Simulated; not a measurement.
# What PBEsol and r²SCAN cost for HfTaSi

The system is a crystal of composition HfTaSi. A relaxation of cell and atoms at the r²SCAN level (12 atoms, 8×6×6 k mesh) took 4.8 min, on 2 threads of an AMD EPYC 9R45 (Zen 5). Every run below took under ten minutes.

Starting cell: 12 atoms, space group Amm2, edges of 5.108, 6.364 and 6.364 Å, angles of 90°, 17.24 Å³ per atom. Relaxation of cell and atoms, run with an electronic-structure code. Settings: plane waves to 500 eV with PAW; an 8×6×6 k mesh; no spin polarisation. r²SCAN took 4.8 min on 2 threads of an AMD EPYC 9R45 (Zen 5). Result: relaxed volume 17.13 Å³/atom, no gap.

Starting cell: 12 atoms, space group Pbcm, edges of 5.091, 6.324 and 6.324 Å, angles of 90°, 16.97 Å³ per atom. Relaxation of cell and atoms, computed with an electronic-structure code. Settings: plane waves to 420 eV with PAW; an 8×6×6 k mesh; no spin polarisation. PBEsol took 6.6 min on 2 threads of an Arm Neoverse V2. Result: relaxed volume 16.88 Å³/atom, no gap.

The r²SCAN run was launched with `dft run input.yaml --threads 2 --pin off --max-ram 5120MiB --backend cpu --events-out ev --progress --plain --runs-dir out`.

Each time is the wall time of a single run on a shared host, where other jobs can slow it. The program was a development build of December 2026, and later builds may differ in speed. Results belong to these settings; their convergence is not shown here.
